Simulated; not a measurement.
# The cost of calculations on C5H9ClF2

C5H9ClF2 (SMILES CC(CF)(CF)CCl) has 17 atoms, and is taken here as neutral and with spin multiplicity 1. A run at the r²SCAN-D4/def2-SVP level (161 basis functions) took 2.5 s, on 4 threads of an Arm Neoverse V2. Every run below took under ten seconds.

Neighbour distances: C–Cl 1.78 Å, C–F 1.37 Å, C–C 1.53 to 1.54 Å, C–H 1.09 Å. Single points, computed with an electronic-structure code. Each one ran with 4 threads of an Arm Neoverse V2.

| Method | Basis | Energy (hartree) | Wall time | Notes |
| --- | --- | --- | --- | --- |
| r²SCAN-D4 | def2-SVP (161 functions) | −855.15675 | 2.5 s | no search from other starts |
| HF | STO-3G (53 functions) | −842.93454 | 0.24 s |  |

No cost ratio is given, since the runs differ in settings.

The r²SCAN-D4/def2-SVP run was launched with `dft run input.yaml --threads 4 --pin off --max-ram 7830MiB --events-out events.jsonl --progress --plain --runs-dir runs`.

Each time is the wall time of a single run on a host shared with other jobs, which makes it rough. The program was a development build of December 2026, and later builds may differ in speed. Unless noted, its times include a search for a lower state from other starts. The results hold for the settings shown, and need not be converged.
